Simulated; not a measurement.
What PBE and PBE0 cost for C3H7CuS

C3H7CuS has 12 atoms, and is taken here with a charge of −1 and with spin multiplicity 2. A run at the PBE0-D4/def2-TZVPD level (268 basis functions) took 14 s, on 4 threads of an Arm Neoverse V1. Every run below took under a minute.

Neighbour distances include: Cu–S 2.13 Å, Cu–C 2.04 Å, C–S 1.84 Å, C–C 1.39 Å. Single points, run with an electronic-structure code. Settings: def2-TZVPD (268 functions); unrestricted; no search from other starts. Each one ran with 4 threads of an Arm Neoverse V1.

Method   Energy (hartree)  Wall time  Notes
PBE-D4   −2156.76832       7.5 s      started from an earlier run
PBE0-D4  −2156.80496       14 s
ωB97M-V  −2157.14141       35 s       started from an earlier run

No ratio to PBE-D4 is drawn for PBE0-D4 or ωB97M-V, because of different settings or a start from an earlier run. The highest filled level lies above zero in at least one run, where the extra charge is then held only by the finite basis.

The PBE0-D4 run was launched with:
    dft run in.yaml --threads 4 --pin off --events-out ev --progress --plain --max-ram 4787MiB

Times are wall-clock times, each measured once on a shared host, where other jobs can slow it. The times of the program are those of a development build of December 2026. The results hold for the settings shown, and need not be converged.
